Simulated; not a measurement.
# The cost of calculations on CH5BNSi

CH5BNSi has 9 atoms, and is taken here with a charge of +1 and with spin multiplicity 1. A run at the CCSD(T)/def2-TZVPP level (205 basis functions) needed 54 s, on 2 threads of an Arm Neoverse V1. Every run below took under a minute.

Neighbour distances include: Si–N 1.82 Å, Si–C 1.70 Å, B–Si 2.22 Å, B–N 1.61 Å. Single points, computed with an electronic-structure code. Settings: def2-TZVPP (205 functions). Each run used 2 threads of an Arm Neoverse V1.
- PBE-D4: 2.4 s; energy −409.67835 hartree
- r²SCAN-D4: 5.0 s; energy −409.88746 hartree
- B3LYP-D4: 3.1 s; energy −410.02214 hartree
- PBE0-D4: 3.0 s; energy −409.72022 hartree, HOMO–LUMO gap 5.66 eV
- ωB97M-V: 9.0 s; energy −409.91312 hartree
- CCSD(T) (8 frozen orbitals): 54 s; energy −409.27433 hartree, correlation energy −0.62662 hartree

At the same numerical settings on the same kind of machine, r²SCAN-D4 took about 2.1 times as long as PBE-D4, ωB97M-V about 3.7 times and CCSD(T) about 22 times.

The CCSD(T) run was launched with `dft run in.yaml --threads 2 --pin off --events-out ev --progress --plain --max-ram 4352MiB`.

Times are wall-clock times, each measured once on a host shared with other jobs, which makes it rough. The program was a development build of December 2026, and later builds may differ in speed. Unless noted, its times include a search for a lower state from other starts. Results belong to these settings; their convergence is not shown here.
